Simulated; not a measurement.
# What r²SCAN and CCSD(T) cost for C4H10BFO2

C4H10BFO2 (SMILES CC(C)(C)OB(O)F) has 18 atoms, and is taken here as neutral and with spin multiplicity 1. A run at the CCSD(T)/def2-SVP level (162 basis functions) took 74 s, on 4 threads of an Arm Neoverse V1.

Neighbour distances include: C–O 1.45 Å, B–F 1.35 Å, B–O 1.35 to 1.36 Å, C–C 1.53 Å. Single points, run with an electronic-structure code. Each run used 4 threads of an Arm Neoverse V1.
- PBE0 (def2-SVPD, 249 functions; also forces): 9.3 s; energy −432.99198 hartree, HOMO–LUMO gap 8.74 eV, dipole 1.28 D
- MP2 (def2-TZVPP, 388 functions; 8 frozen orbitals): 13 s; energy −433.02485 hartree, correlation energy −1.51642 hartree
- CCSD(T) (def2-SVP, 162 functions; 8 frozen orbitals): 74 s; energy −432.31101 hartree, correlation energy −1.30802 hartree

No ratio to PBE0/def2-SVPD is drawn for MP2/def2-TZVPP or CCSD(T)/def2-SVP, since the runs differ in settings.

Another geometry was used too. Neighbour distances include: C–O 1.44 Å, B–F 1.36 Å, B–O 1.32 to 1.34 Å, C–C 1.53 Å. Single point, computed with an electronic-structure code. Settings: def2-SVP (162 functions); no search from other starts. r²SCAN-D4 took 2.4 s on 4 threads of an Arm Neoverse V1. Result: energy −433.21038 hartree.

The CCSD(T)/def2-SVP run was launched with `dft run input.yaml --threads 4 --pin off --max-ram 7830MiB --events-out events.jsonl --progress --plain --runs-dir runs`.

Times are wall-clock times, each measured once on a shared host, where other jobs can slow it. The times of the program are those of a development build of December 2026. Unless noted, its times include a search for a lower state from other starts. The results hold for the settings shown, and need not be converged.
